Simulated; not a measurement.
# How long does CCSD(T) take for C4H7GeNS?

C4H7GeNS (SMILES Nc1scc[c]1[GeH3]) has 14 atoms, and is taken here as neutral and with spin multiplicity 1. A run at the CCSD(T)/def2-SVP level (155 basis functions) finished in 1.9 min, on 2 threads of an Intel Xeon at 2.5 GHz (Skylake/Cascade Lake). Every run below took under five minutes.

Neighbour distances include: Ge–C 1.94 Å, C–S 1.74 to 1.75 Å, C–N 1.38 Å, C–C 1.37 to 1.44 Å. Single points, computed with an electronic-structure code. Each one ran with 2 threads of an Intel Xeon at 2.5 GHz (Skylake/Cascade Lake).

| Method | Basis | Energy (hartree) | Correlation energy (hartree) | Wall time | Notes |
| --- | --- | --- | --- | --- | --- |
| MP2 | def2-TZVPP (343 functions) | −2684.23963 | −1.28593 | 53 s | 19 frozen orbitals |
| CCSD(T) | def2-SVP (155 functions) | −2683.46466 | −1.14932 | 1.9 min | 19 frozen orbitals |

No ratio is drawn from the two times, since the runs differ in settings.

Another geometry was used too. Neighbour distances include: Ge–C 1.93 Å, C–S 1.73 to 1.74 Å, C–N 1.37 Å, C–C 1.35 to 1.42 Å. Single point, computed with an electronic-structure code. Settings: def2-SVP (155 functions); no search from other starts. r²SCAN-D4 took 8.4 s on 2 threads of an Intel Xeon at 2.5 GHz (Skylake/Cascade Lake). Result: energy −2685.87159 hartree, HOMO–LUMO gap 4.19 eV.

The CCSD(T)/def2-SVP run was launched with `dft run input.yaml --threads 2 --pin off --max-ram 5220MiB --events-out events.jsonl --progress --plain --runs-dir runs`.

Times are wall-clock times, each measured once on a shared host, where other jobs can slow it. The program was a development build of December 2026, and later builds may differ in speed. Unless noted, its times include a search for a lower state from other starts. Results belong to these settings; their convergence is not shown here.
